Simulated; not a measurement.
# CdSe: results and run times by method

The system is a periodic cell of composition CdSe. A run at the HSE06 level (72 atoms, 1×1×1 shifted k mesh) finished in 2.7 min, on one NVIDIA H100 GPU and 4 threads of an AMD EPYC 7R13 (Zen 3). Every run below took under five minutes.

Cell: 72 atoms, space group P6_3mc, edges of 13.021, 13.021 and 14.156 Å, angles of 90°, 90° and 120°, 28.87 Å³ per atom. Single points, run with an electronic-structure code. Settings: a 1×1×1 shifted k mesh; no spin polarisation. Each one ran with one NVIDIA H100 GPU and 4 threads of an AMD EPYC 7R13 (Zen 3).

| Method | Basis | Gap (eV) | Pressure (GPa) | Largest force (eV/Å) | Wall time | Notes |
| --- | --- | --- | --- | --- | --- | --- |
| PBE | PAW (an earlier set), 420 eV | 2.11 | – | – | 3.5 s |  |
| r²SCAN | PAW (an earlier set), 500 eV | 2.52 | −0.1 | 0.026 | 3.7 s | also forces and stress |
| HSE06 | PAW (an earlier set), 420 eV | 3.03 | 0.1 | 0.025 | 2.7 min | also forces and stress |

No ratio to PBE is drawn for r²SCAN or HSE06, since the runs differ in settings. The gap is 0.92 eV wider with HSE06 than with PBE.

Times are wall-clock times, each measured once on a shared host, where other jobs can slow it. Other jobs may have used the GPU too. The program was a development build of December 2026, and later builds may differ in speed. Gaps are read on the k mesh, which can miss the band edges. Results belong to these settings; their convergence is not shown here.
